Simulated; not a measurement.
# The cost of calculations on CH4B2O

CH4B2O has 8 atoms, and is taken here as neutral and with spin multiplicity 1. A run at the CCSD(T)/def2-TZVPP level (180 basis functions) needed 15 s, on 2 threads of an Arm Neoverse V1. Every run below took under a minute.

Neighbour distances include: B–O 1.39 Å, B–C 1.57 Å, B–B 1.88 Å, C–H 1.09 to 1.10 Å. Single points, computed with an electronic-structure code. Hardware for each run: 2 threads of an Arm Neoverse V1.

| Method | Basis | Energy (hartree) | Correlation energy (hartree) | HOMO–LUMO gap (eV) | Dipole (D) | Wall time | Notes |
| --- | --- | --- | --- | --- | --- | --- | --- |
| LDA | def2-TZVPP (180 functions) | −164.06434 | – | 5.07 | – | 1.0 s |  |
| revPBE-D4 | def2-TZVPP (180 functions) | −165.51107 | – | 5.25 | – | 1.7 s |  |
| B97M-V | def2-TZVPP (180 functions) | −165.55250 | – | 5.87 | – | 6.5 s |  |
| r²SCAN-D4 | def2-TZVPP (180 functions) | −165.45301 | – | 5.82 | 1.19 | 3.7 s | also forces |
| HSE06-D4 | def2-TZVPP (180 functions) | −165.34077 | – | 6.75 | – | 2.4 s |  |
| PBE0-D4 | def2-TZVPP (180 functions) | −165.35054 | – | 7.54 | – | 2.2 s |  |
| ωB97X-V | def2-TZVPP (180 functions) | −165.50238 | – | 12.21 | – | 6.5 s |  |
| PBE-QIDH | def2-TZVPP (180 functions) | −165.32267 | – | – | – | 3.6 s | 4 frozen orbitals |
| MP2 | def2-QZVPP (348 functions) | −165.19116 | −0.63555 | – | – | 14 s | 4 frozen orbitals |
| RPA@PBE | def2-TZVPP (180 functions) | −165.48796 | −0.97962 | – | – | 3.6 s | 4 frozen orbitals |
| CCSD(T) | def2-TZVPP (180 functions) | −165.19297 | −0.64523 | – | – | 15 s | 4 frozen orbitals |

On like hardware and at like settings, PBE-QIDH/def2-TZVPP took about 3.6 times as long as LDA/def2-TZVPP, RPA@PBE/def2-TZVPP about 3.6 times and CCSD(T)/def2-TZVPP about 15 times. No ratio to LDA/def2-TZVPP is drawn for r²SCAN-D4/def2-TZVPP or MP2/def2-QZVPP, since the runs differ in settings.

The CCSD(T)/def2-TZVPP run was launched with `dft run in.yaml --threads 2 --pin off --events-out ev --progress --plain --max-ram 4352MiB`.

Each time is the wall time of a single run on a host shared with other jobs, which makes it rough. The program was a development build of December 2026, and later builds may differ in speed. Unless noted, its times include a search for a lower state from other starts. The results hold for the settings shown, and need not be converged.
